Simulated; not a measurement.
# The cost of calculations on AlGeNH5OF

AlGeNH5OF has 10 atoms, and is taken here as neutral and with spin multiplicity 1. A run at the r²SCAN-D4/def2-SVP level (117 basis functions) took 2.6 s, on 2 threads of an Arm Neoverse V1. Every run below took under ten seconds.

Neighbour distances include: Al–Ge 2.80 Å, Ge–O 2.06 Å, Ge–N 1.75 Å, Al–F 1.66 Å. No bond of normal length joins AlGeNH3OF, H and H, which come within 0.80 Å. Single points, computed with an electronic-structure code. Each run used 2 threads of an Arm Neoverse V1.
- r²SCAN-D4 (def2-SVP, 117 functions; no search from other starts): 2.6 s; energy −2551.74332 hartree
- HF (STO-3G, 47 functions): 0.28 s; energy −2519.37827 hartree

No cost ratio is given, since the runs differ in settings.

The r²SCAN-D4/def2-SVP run was launched with `dft run input.yaml --threads 2 --pin off --max-ram 4350MiB --events-out events.jsonl --progress --plain --runs-dir runs`.

Times are wall-clock times, each measured once on a shared host, where other jobs can slow it. The program was a development build of December 2026, and later builds may differ in speed. Unless noted, its times include a search for a lower state from other starts. The results hold for the settings shown, and need not be converged.
